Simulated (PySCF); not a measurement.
# C9H18Ge: results and run times by method

C9H18Ge (SMILES CC=C(C)[CH]1[GeH2][CH2]CC1C) has 28 atoms, and is taken here as neutral and with spin multiplicity 1. An NMR calculation at the PBE0/pcSseg-1 level (284 basis functions) needed 4.7 min in PySCF, on 1 thread of an Intel Xeon at 2.5 GHz. Every run below took under five minutes.

Neighbour distances: Ge–C 1.97 to 1.99 Å, C–C 1.35 to 1.54 Å, Ge–H 1.54 Å, C–H 1.10 to 1.11 Å. NMR calculations, computed with PySCF 2.14.0 (with in-house routines). Settings: pcSseg-1 (284 functions); density fitting. Hardware for each run: 1 thread of an Intel Xeon at 2.5 GHz.

| Method | Mean C shielding (ppm) | Mean H shielding (ppm) | HOMO–LUMO gap (eV) | Wall time | Notes |
| --- | --- | --- | --- | --- | --- |
| B97-2 | 133.1 | 29.45 | 6.46 | 4.3 min |  |
| PBE0 | 133.2 | 29.34 | 6.74 | 4.7 min | also field gradients |

No cost ratio is given, since the runs differ in settings.

Each time is the wall time of a single run on a host shared with other jobs, which makes it rough. The results hold for the settings shown, and need not be converged.
